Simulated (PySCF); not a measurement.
# Timings for C5H7FSi: PBE and PBE0

C5H7FSi (SMILES F[SiH2]C1C=CC=C1) has 14 atoms, and is taken here as neutral and with spin multiplicity 1. An NMR calculation at the PBE0/IGLO-II level (209 basis functions) needed 23 s in PySCF, on 1 thread of an Arm Neoverse V1. Every run below took under a minute.

Neighbour distances include: Si–F 1.63 Å, Si–C 1.90 Å, C–C 1.36 to 1.49 Å, Si–H 1.48 to 1.49 Å. NMR calculations, run with PySCF 2.14.0 (with in-house routines). Settings: density fitting. Each one ran with 1 thread of an Arm Neoverse V1.
- PBE (pcSseg-1, 161 functions; continuum solvent, chloroform): 15 s; mean C shielding 58.4 ppm, mean H shielding 25.32 ppm, HOMO–LUMO gap 4.08 eV
- PBE0 (IGLO-II, 209 functions): 23 s; mean C shielding 64.8 ppm, mean H shielding 25.85 ppm, HOMO–LUMO gap 5.95 eV

No cost ratio is given, since the runs differ in settings.

Each time is the wall time of a single run on a host shared with other jobs, which makes it rough. The results hold for the settings shown, and need not be converged.
